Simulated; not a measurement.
# The cost of calculations on SnBi2O5

The system is a crystal of composition SnBi2O5. A run at the r²SCAN level (16 atoms, 8×4×6 k mesh) took 7.1 min, on 1 thread of an Intel Xeon 6975P-C (Granite Rapids).

Cell: 16 atoms, space group Pmmn, edges of 4.055, 10.545 and 5.699 Å, angles of 90°, 15.23 Å³ per atom. Single points, run with an electronic-structure code. Settings: an 8×4×6 k mesh; no spin polarisation. Hardware for each run: 1 thread of an Intel Xeon 6975P-C (Granite Rapids).
- PBE (plane waves to 420 eV with PAW; started from an earlier run; also analysis of states): 66 s; gap 2.23 eV
- r²SCAN (plane waves to 500 eV with PAW; also forces, stress, bands on a path, DOS, populations and fields on a grid): 7.1 min; gap 2.57 eV, pressure −5.2 GPa, largest force 0.340 eV/Å

No ratio is drawn from the two times, since the runs differ in settings.

The r²SCAN run was launched with `dft run input.yaml --threads 1 --pin off --max-ram 2560MiB --backend cpu --events-out ev --progress --plain --runs-dir out`.

Times are wall-clock times, each measured once on a host shared with other jobs, which makes it rough. The program was a development build of December 2026, and later builds may differ in speed. Gaps are read on the k mesh, which can miss the band edges. The results hold for the settings shown, and need not be converged.
